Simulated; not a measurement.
# How long does PBE0 take for Au2H3?

Au2H3 has 5 atoms, and is taken here with a charge of +1 and with spin multiplicity 1. A run at the PBE0-D4/def2-TZVP level (98 basis functions) took 1.7 s, on 4 threads of an Arm Neoverse V1, building on an earlier run. Every run below took under ten seconds.

Neighbour distances: Au–Au 2.66 Å, Au–H 1.66 to 1.80 Å. Single points, computed with an electronic-structure code. Settings: def2-TZVP (98 functions); no search from other starts; core potential; started from an earlier run. Each run used 4 threads of an Arm Neoverse V1.

| Method | Energy (hartree) | HOMO–LUMO gap (eV) | Wall time |
| --- | --- | --- | --- |
| PBE-D4 | −273.06713 | 3.28 | 1.1 s |
| PBE0-D4 | −272.97880 | 5.56 | 1.7 s |

No ratio is drawn from the two times, because of a start from an earlier run.

The PBE0-D4 run was launched with `dft run in.yaml --threads 4 --pin off --events-out ev --progress --plain --max-ram 3916MiB`.

Each time is the wall time of a single run on a shared host, where other jobs can slow it. The program was a development build of December 2026, and later builds may differ in speed. Results belong to these settings; their convergence is not shown here.
